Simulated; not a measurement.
# C2H8Cl3Si2: results and run times by method

C2H8Cl3Si2 has 15 atoms, and is taken here as neutral and with spin multiplicity 2. A run at the CCSD(T)/def2-TZVPP level (384 basis functions) took 39 s, on one NVIDIA H100 GPU and 4 threads of an AMD EPYC 7R13 (Zen 3).

Neighbour distances: Si–Cl 2.03 to 2.04 Å, Si–C 1.87 Å, Si–H 1.47 to 1.49 Å, C–H 1.09 to 1.10 Å. No bond of normal length joins SiHCl3 and C2H7Si, which come within 3.28 Å. The geometry need not be a minimum. Single points, run with an electronic-structure code. Settings: unrestricted.

| Method | Basis | Energy (hartree) | Correlation energy (hartree) | Wall time | Hardware | Notes |
| --- | --- | --- | --- | --- | --- | --- |
| LDA | def2-TZVPP (384 functions) | −2033.26149 | – | 4.6 s | 1 × NVIDIA H100 + 4 threads, AMD EPYC 7R13 (Zen 3) |  |
| PBE-D4 | def2-TZVPP (384 functions) | −2039.85785 | – | 6.5 s | 1 × NVIDIA H100 + 4 threads, AMD EPYC 7R13 (Zen 3) |  |
| B97M-V | def2-TZVPP (384 functions) | −2040.32622 | – | 4.6 s | 1 × NVIDIA H100 + 4 threads, AMD EPYC 7R13 (Zen 3) |  |
| r²SCAN-D4 | def2-TZVPP (384 functions) | −2040.64165 | – | 5.5 s | 1 × NVIDIA H100 + 4 threads, AMD EPYC 7R13 (Zen 3) |  |
| HF | STO-3G (63 functions) | −2014.53720 | – | 0.60 s | 4 threads, AMD EPYC 7R13 (Zen 3) |  |
| B3LYP-D4 | def2-TZVPP (384 functions) | −2040.94235 | – | 6.0 s | 1 × NVIDIA H100 + 4 threads, AMD EPYC 7R13 (Zen 3) |  |
| PBE0-D4 | def2-TZVPP (384 functions) | −2040.04381 | – | 5.5 s | 1 × NVIDIA H100 + 4 threads, AMD EPYC 7R13 (Zen 3) |  |
| ωB97M-V | def2-TZVPP (384 functions) | −2040.66208 | – | 8.0 s | 1 × NVIDIA H100 + 4 threads, AMD EPYC 7R13 (Zen 3) |  |
| PBE-QIDH | def2-TZVPP (384 functions) | −2039.60053 | – | 4.0 s | 1 × NVIDIA H100 + 4 threads, AMD EPYC 7R13 (Zen 3) | 27 frozen orbitals |
| MP2 | def2-QZVPP (704 functions) | −2038.29974 | −1.25866 | 7.5 s | 1 × NVIDIA H100 + 4 threads, AMD EPYC 7R13 (Zen 3) | 27 frozen orbitals |
| RPA@PBE | def2-TZVPP (384 functions) | −2038.87676 | −1.98395 | 5.0 s | 1 × NVIDIA H100 + 4 threads, AMD EPYC 7R13 (Zen 3) | 27 frozen orbitals |
| CCSD(T) | def2-TZVPP (384 functions) | −2038.28653 | −1.30543 | 39 s | 1 × NVIDIA H100 + 4 threads, AMD EPYC 7R13 (Zen 3) | 27 frozen orbitals |

No ratio to PBE-D4/def2-TZVPP is drawn for the higher levels, because of different settings or searches for a lower state.

The CCSD(T)/def2-TZVPP run was launched with `dft run in.yaml --threads 4 --pin off --events-out ev --progress --plain --max-ram 66560MiB --backend cuda --devices 0, --max-vram 37GiB`.

Each time is the wall time of a single run on a host shared with other jobs, which makes it rough. Other jobs may have used the GPU too. The times of the program are those of a development build of December 2026. Unless noted, its times include a search for a lower state from other starts. Results belong to these settings; their convergence is not shown here.
